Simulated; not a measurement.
# How long does CCSD(T) take for P2S?

P2S has 3 atoms, and is taken here as neutral and with spin multiplicity 1. A run at the CCSD(T)/def2-TZVPP level (126 basis functions) needed 2.0 s, on 4 threads of an Arm Neoverse V1, building on an earlier run.

Neighbour distances: P–S 2.16 Å, P–P 1.98 Å. Single points, computed with an electronic-structure code. Hardware for each run: 4 threads of an Arm Neoverse V1.

| Method | Basis | Energy (hartree) | Correlation energy (hartree) | HOMO–LUMO gap (eV) | Dipole (D) | Wall time | Notes |
| --- | --- | --- | --- | --- | --- | --- | --- |
| PBE-D4 | def2-TZVP (111 functions) | −1080.45613 | – | 0.97 | – | 0.55 s | no search from other starts; started from an earlier run |
| revPBE-D4 | def2-TZVP (111 functions) | −1080.74377 | – | 0.98 | – | 0.55 s | no search from other starts; started from an earlier run |
| B97M-V | def2-TZVP (111 functions) | −1080.65026 | – | 1.27 | – | 1.9 s | no search from other starts; started from an earlier run |
| r²SCAN-D4 | def2-TZVP (111 functions) | −1080.84681 | – | 1.17 | – | 1.4 s | no search from other starts; started from an earlier run |
| HF | def2-TZVP (111 functions) | −1079.01947 | – | 8.05 | – | 0.40 s | no search from other starts; started from an earlier run |
| B3LYP-D4 | 6-31G (39 functions) | −1080.76839 | – | 2.29 | – | 0.30 s | no search from other starts |
| BHLYP-D4 | def2-TZVP (111 functions) | −1080.91450 | – | 4.52 | – | 0.75 s | no search from other starts; started from an earlier run |
| PBE0-D4 | def2-TZVP (111 functions) | −1080.53256 | – | 2.76 | 1.32 | 0.90 s | started from an earlier run; also forces |
| PBE-QIDH | def2-TZVP (111 functions) | −1080.26183 | – | – | – | 1.2 s | 15 frozen orbitals; no search from other starts; started from an earlier run |
| MP2 | def2-TZVP (111 functions) | −1079.46744 | −0.44796 | – | – | 0.55 s | 15 frozen orbitals; no search from other starts; started from an earlier run |
| RPA@PBE | def2-TZVP (111 functions) | −1079.72113 | −0.74061 | – | – | 1.1 s | 15 frozen orbitals; no search from other starts; started from an earlier run |
| CCSD(T) | def2-TZVPP (126 functions) | −1079.53329 | −0.51364 | – | – | 2.0 s | 15 frozen orbitals; no search from other starts; started from an earlier run |

No ratio to PBE-D4/def2-TZVP is drawn for the higher levels, because of different settings or a start from an earlier run.

The CCSD(T)/def2-TZVPP run was launched with `dft run in.yaml --threads 4 --pin off --events-out ev --progress --plain --max-ram 3916MiB`.

Times are wall-clock times, each measured once on a host shared with other jobs, which makes it rough. The times of the program are those of a development build of December 2026. Unless noted, its times include a search for a lower state from other starts. The results hold for the settings shown, and need not be converged.
